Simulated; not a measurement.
# Timings for CH6GeS2: r²SCAN0 and B2PLYP

CH6GeS2 has 10 atoms, and is taken here with a charge of +1 and with spin multiplicity 2. A run at the B2PLYP/def2-mTZVP level (117 basis functions) took 11 s, on 4 threads of an Arm Neoverse V1. Every run below took under five minutes.

Neighbour distances include: Ge–S 2.23 Å, S–S 2.05 Å, C–S 1.80 Å, Ge–H 1.53 to 1.54 Å. Single point with forces, run with an electronic-structure code. Settings: def2-mTZVP (117 functions); unrestricted. B2PLYP (20 frozen orbitals) took 11 s on 4 threads of an Arm Neoverse V1. Result: energy −2914.08643 hartree.

Another geometry was used too. Neighbour distances: Ge–S 2.79 Å, S–S 2.56 Å, C–S 2.25 Å. No bond of normal length joins its 7 pieces, which come within 1.36 Å. The geometry need not be a minimum. Single point with forces, computed with an electronic-structure code. Settings: pcseg-2 (225 functions); unrestricted. r²SCAN0 took 2.5 min on 4 threads of an Arm Neoverse V1. Result: energy −2914.44593 hartree.

⟨S²⟩ of the unrestricted determinant reaches 0.91, against 0.75 for a pure spin state.

The B2PLYP/def2-mTZVP run was launched with `dft run in.yaml --threads 4 --pin off --events-out ev --progress --plain --max-ram 10444MiB`.

Each time is the wall time of a single run on a host shared with other jobs, which makes it rough. The times of the program are those of a development build of December 2026. Unless noted, its times include a search for a lower state from other starts. The results hold for the settings shown, and need not be converged.
